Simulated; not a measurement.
# LaZn4 at 2 levels of theory: results, times and hardware

The system is a crystal of composition LaZn4. A run at the r²SCAN level (10 atoms, 6×6×6 k mesh) needed 3.8 min, on 1 thread of an Intel Xeon 6975P-C (Granite Rapids). Every run below took under five minutes.

Cell: 10 atoms, space group Cmcm, edges of 6.020, 6.020 and 6.129 Å, angles of 90°, 90° and 116.7°, 19.85 Å³ per atom. Single points with forces and stress, run with an electronic-structure code. Settings: no spin polarisation. Each run used 1 thread of an Intel Xeon 6975P-C (Granite Rapids).

| Method | Basis | k mesh | Gap (eV) | Pressure (GPa) | Largest force (eV/Å) | Wall time | Notes |
| --- | --- | --- | --- | --- | --- | --- | --- |
| PBE | PAW, 420 eV | 4×4×4 | none | 0.0 | 0.012 | 12 s |  |
| r²SCAN | PAW, 500 eV | 6×6×6 | none | −1.8 | 0.135 | 3.8 min | also bands on a path, DOS, Bader charges and populations |

No cost ratio is given, since the runs differ in settings.

The r²SCAN run was launched with `dft run input.yaml --threads 1 --pin off --max-ram 2560MiB --backend cpu --events-out ev --progress --plain --runs-dir out`.

Each time is the wall time of a single run on a shared host, where other jobs can slow it. The times of the program are those of a development build of December 2026. The results hold for the settings shown, and need not be converged.
